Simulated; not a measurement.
# CH4NSi at 6 levels of theory: results, times and hardware

CH4NSi (SMILES C1N[SiH]1) has 7 atoms, and is taken here as neutral and with spin multiplicity 2. A run at the CCSD(T)/def2-TZVPP level (160 basis functions) finished in 32 s, on 2 threads of an Intel Xeon 6975P-C (Granite Rapids). Every run below took under a minute.

Neighbour distances include: Si–N 1.72 Å, Si–C 1.86 Å, C–N 1.48 Å, Si–H 1.50 Å. Single points, run with an electronic-structure code. Settings: def2-TZVPP (160 functions); unrestricted. Hardware for each run: 2 threads of an Intel Xeon 6975P-C (Granite Rapids).
- PBE-D4: 1.6 s; energy −384.45528 hartree
- r²SCAN-D4: 3.5 s; energy −384.63812 hartree
- B3LYP-D4: 2.7 s; energy −384.74734 hartree
- PBE0-D4: 2.9 s; energy −384.48697 hartree
- ωB97M-V: 7.5 s; energy −384.64995 hartree
- CCSD(T) (7 frozen orbitals): 32 s; energy −384.07027 hartree, correlation energy −0.52938 hartree

No ratio to PBE-D4 is drawn for the higher levels, because of different settings or searches for a lower state.

The CCSD(T) run was launched with `dft run in.yaml --threads 2 --pin off --events-out ev --progress --plain --max-ram 4352MiB`.

Each time is the wall time of a single run on a host shared with other jobs, which makes it rough. The times of the program are those of a development build of December 2026. Unless noted, its times include a search for a lower state from other starts. The results hold for the settings shown, and need not be converged.
